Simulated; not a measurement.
# The cost of calculations on MoSiH3

MoSiH3 has 5 atoms, and is taken here as neutral and with spin multiplicity 4, which need not be its ground state. A run at the CCSDT(Q)/def2-SVP level (64 basis functions) took 16 s, on one NVIDIA H100 GPU and 2 threads of an AMD EPYC 7R13 (Zen 3). Every run below took under a minute.

Neighbour distances: Mo–Si 2.19 Å, Mo–H 1.69 to 1.73 Å. Single points, run with an electronic-structure code. Settings: def2-SVP (64 functions); unrestricted; core potential.

| Method | Energy (hartree) | Correlation energy (hartree) | Wall time | Hardware | Notes |
| --- | --- | --- | --- | --- | --- |
| PBE | −359.10043 | – | 15 s | 1 thread, AMD EPYC 7R13 (Zen 3) |  |
| revPBE | −359.22812 | – | 14 s | 1 thread, AMD EPYC 7R13 (Zen 3) |  |
| r²SCAN | −359.23127 | – | 28 s | 1 thread, AMD EPYC 7R13 (Zen 3) |  |
| HF | −357.94160 | – | 8.0 s | 1 thread, AMD EPYC 7R13 (Zen 3) |  |
| B3LYP | −359.26362 | – | 10 s | 1 thread, AMD EPYC 7R13 (Zen 3) |  |
| PBE0 | −359.08478 | – | 6.5 s | 1 thread, AMD EPYC 7R13 (Zen 3) |  |
| ωB97M-V | −359.08736 | – | 29 s | 1 thread, AMD EPYC 7R13 (Zen 3) |  |
| B2PLYP | −358.88628 | – | 18 s | 1 thread, AMD EPYC 7R13 (Zen 3) | 9 frozen orbitals |
| RPA@PBE | −358.37180 | −0.49271 | 16 s | 1 thread, AMD EPYC 7R13 (Zen 3) | 9 frozen orbitals |
| CCSD(T) | −358.23512 | −0.29672 | 45 s | 1 thread, AMD EPYC 7R13 (Zen 3) | 9 frozen orbitals |
| CCSDT(Q) | −358.23985 | −0.30146 | 16 s | 1 × NVIDIA H100 + 2 threads, AMD EPYC 7R13 (Zen 3) | 9 frozen orbitals |

No ratio to PBE is drawn for the higher levels, because of different hardware or searches for a lower state. Some correlated runs don't start from the lowest Hartree–Fock determinant. ⟨S²⟩ of the unrestricted determinant reaches 4.46, against 3.75 for a pure spin state. CCSDT(Q) lies 4.73 millihartree below CCSD(T). The T1 diagnostic reaches 0.088, so coupled cluster is less dependable here than usual.

The CCSDT(Q) run was launched with `dft run in.yaml --threads 2 --pin off --events-out ev --progress --plain --max-ram 23808MiB --backend cuda --devices 0, --max-vram 18GiB`.

Times are wall-clock times, each measured once on a shared host, where other jobs can slow it. Other jobs may have used the GPU too. The times of the program are those of a development build of December 2026. Unless noted, its times include a search for a lower state from other starts. Results belong to these settings; their convergence is not shown here.
